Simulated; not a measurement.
# The cost of calculations on InSb

The system is a periodic cell of composition InSb. A run at the HSE06 level (4 atoms, 6×4×6 k mesh) finished in 40 s, on 4 threads of an Intel Xeon 6975P-C (Granite Rapids). Every run below took under a minute.

Cell: 4 atoms, edges of 4.582, 6.480 and 4.674 Å, angles of 90°, 34.69 Å³ per atom. Single points, run with an electronic-structure code. Settings: plane waves to 420 eV with PAW; a 6×4×6 k mesh; no spin polarisation. Hardware for each run: 4 threads of an Intel Xeon 6975P-C (Granite Rapids).

| Method | Gap (eV) | Wall time | Notes |
| --- | --- | --- | --- |
| PBE | 0.03 | 2.5 s | also fields on a grid |
| HSE06 | 0.33 | 40 s |  |

No ratio is drawn from the two times, since the runs differ in settings. From PBE to HSE06 the gap goes from 0.03 to 0.33 eV.

The HSE06 run was launched with `dft run input.yaml --threads 4 --pin off --max-ram 11264MiB --backend cpu --events-out ev --progress --plain --runs-dir out`.

Each time is the wall time of a single run on a shared host, where other jobs can slow it. The times of the program are those of a development build of December 2026. Gaps are read on the k mesh, which can miss the band edges. Results belong to these settings; their convergence is not shown here.
